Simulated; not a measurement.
# Timings for TaW17S36: PBE, HSE06 and more

The system is a supercell of composition TaW17S36. A run at the HSE06 level (54 atoms, 1×1×1 shifted k mesh) took 3.4 min, on 8 threads of an Intel Xeon 6975P-C (Granite Rapids), building on an earlier run. Every run below took under five minutes.

Cell: 54 atoms, edges of 9.381, 9.381 and 12.165 Å, angles of 90°, 90° and 120°, 17.17 Å³ per atom. Single points with forces, run with an electronic-structure code. Settings: a 1×1×1 shifted k mesh; spin-polarised; total moment held. Hardware for each run: 8 threads of an Intel Xeon 6975P-C (Granite Rapids).

| Method | Basis | Gap (eV) | Largest force (eV/Å) | Net moment (μB) | Wall time | Notes |
| --- | --- | --- | --- | --- | --- | --- |
| LDA | PAW (an earlier set), 420 eV | 0.05 | 0.450 | 1.00 | 15 s |  |
| PBE | PAW (an earlier set), 550 eV | 0.07 | 0.009 | 1.00 | 17 s |  |
| r²SCAN | PAW (an earlier set), 500 eV | 0.13 | 0.296 | 1.00 | 34 s |  |
| HSE06 | PAW (an earlier set), 420 eV | – | 0.532 | – | 3.4 min | started from an earlier run; also populations, field gradients and analysis of states |

No ratio to PBE is drawn for r²SCAN or HSE06, since the runs differ in settings. At one k point in this cell, the results of HSE06 may be off.

The HSE06 run was launched with `dft run input.yaml --threads 8 --pin off --max-ram 18841MiB --backend cpu --events-out ev --progress --plain --runs-dir out`.

Each time is the wall time of a single run on a shared host, where other jobs can slow it. The times of the program are those of a development build of December 2026. With spin, its times can include a search for a lower state. Gaps lie between the cell's highest filled and lowest empty level on the k mesh. The 1×1×1 mesh is coarse, and a denser one would cost more. Results belong to these settings; their convergence is not shown here.
